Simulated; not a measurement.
# C2H9N3: results and run times by method

C2H9N3 (SMILES NCC(N)N) has 14 atoms, and is taken here as neutral and with spin multiplicity 1. A run at the CCSD(T)/def2-TZVPP level (281 basis functions) needed 5.1 min, on 4 threads of an Arm Neoverse V1.

Neighbour distances: C–N 1.45 to 1.46 Å, C–C 1.53 Å, N–H 1.01 to 1.02 Å, C–H 1.10 Å. Single points, computed with an electronic-structure code. Hardware for each run: 4 threads of an Arm Neoverse V1.

| Method | Basis | Energy (hartree) | Correlation energy (hartree) | HOMO–LUMO gap (eV) | Dipole (D) | Wall time | Notes |
| --- | --- | --- | --- | --- | --- | --- | --- |
| PBE-D4 | def2-TZVPP (281 functions) | −245.67801 | – | 5.18 | 2.80 | 3.1 s | also forces |
| r²SCAN-D4 | def2-TZVPP (281 functions) | −245.83843 | – | 6.24 | 2.84 | 5.5 s | also forces |
| PBE0-D4 | def2-TZVPP (281 functions) | −245.70086 | – | 7.48 | – | 3.3 s |  |
| ωB97M-V | def2-TZVPP (281 functions) | −245.86951 | – | 11.27 | 2.91 | 12 s | also forces |
| ωB97X-V | def2-TZVPP (281 functions) | −245.90687 | – | 11.81 | – | 9.0 s |  |
| B2PLYP | def2-TZVPP (281 functions) | −245.77195 | – | – | – | 7.0 s | 5 frozen orbitals |
| MP2 | def2-QZVPP (555 functions) | −245.48989 | −1.06532 | – | – | 39 s | 5 frozen orbitals |
| CCSD(T) | def2-TZVPP (281 functions) | −245.48999 | −1.07751 | – | – | 5.1 min | 5 frozen orbitals |

At the same numerical settings on the same kind of machine, r²SCAN-D4/def2-TZVPP took about 1.8 times as long as PBE-D4/def2-TZVPP, and ωB97M-V/def2-TZVPP about 3.9 times. No ratio to PBE-D4/def2-TZVPP is drawn for the other higher levels, since the runs differ in settings.

The CCSD(T)/def2-TZVPP run was launched with `dft run in.yaml --threads 4 --pin off --events-out ev --progress --plain --max-ram 10444MiB`.

Each time is the wall time of a single run on a host shared with other jobs, which makes it rough. The times of the program are those of a development build of December 2026. Unless noted, its times include a search for a lower state from other starts. Results belong to these settings; their convergence is not shown here.
